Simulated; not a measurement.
# How long does HSE06 take for NaAl35N36H?

The system is a supercell of composition NaAl35N36H with a charge of +1 per cell. A run at the HSE06 level (73 atoms, 1×1×1 shifted k mesh) finished in 4.8 min, on 8 threads of an Arm Neoverse V2, building on an earlier run. Every run below took under five minutes.

Cell: 73 atoms, edges of 9.389, 9.389 and 10.035 Å, angles of 90°, 90° and 120°, 10.49 Å³ per atom. Single points with forces, run with an electronic-structure code. Settings: spin-polarised; total moment held. Hardware for each run: 8 threads of an Arm Neoverse V2.
- PBE (plane waves to 420 eV with PAW (an earlier set); 2×2×2 shifted mesh; started from an earlier run; also populations, field gradients and analysis of states): 70 s; gap 0.40 eV, largest force 0.090 eV/Å, net moment 2.00 μB
- r²SCAN (plane waves to 500 eV with PAW (an earlier set); 1×1×1 shifted mesh): 40 s; gap 0.57 eV, largest force 0.421 eV/Å, net moment 2.00 μB
- HSE06 (plane waves to 420 eV with PAW (an earlier set); 1×1×1 shifted mesh; started from an earlier run; also populations, field gradients and analysis of states): 4.8 min; gap 1.00 eV, largest force 0.407 eV/Å, net moment 2.00 μB

No ratio to PBE is drawn for r²SCAN or HSE06, since the runs differ in settings. At one k point in this cell, the results of HSE06 may be off.

The HSE06 run was launched with `dft run input.yaml --threads 8 --pin off --max-ram 19783MiB --backend cpu --events-out ev --progress --plain --runs-dir out`.

Times are wall-clock times, each measured once on a host shared with other jobs, which makes it rough. The program was a development build of December 2026, and later builds may differ in speed. With spin, its times can include a search for a lower state. Gaps lie between the cell's highest filled and lowest empty level on the k mesh. The 1×1×1 mesh is coarse, and a denser one would cost more. The results hold for the settings shown, and need not be converged.
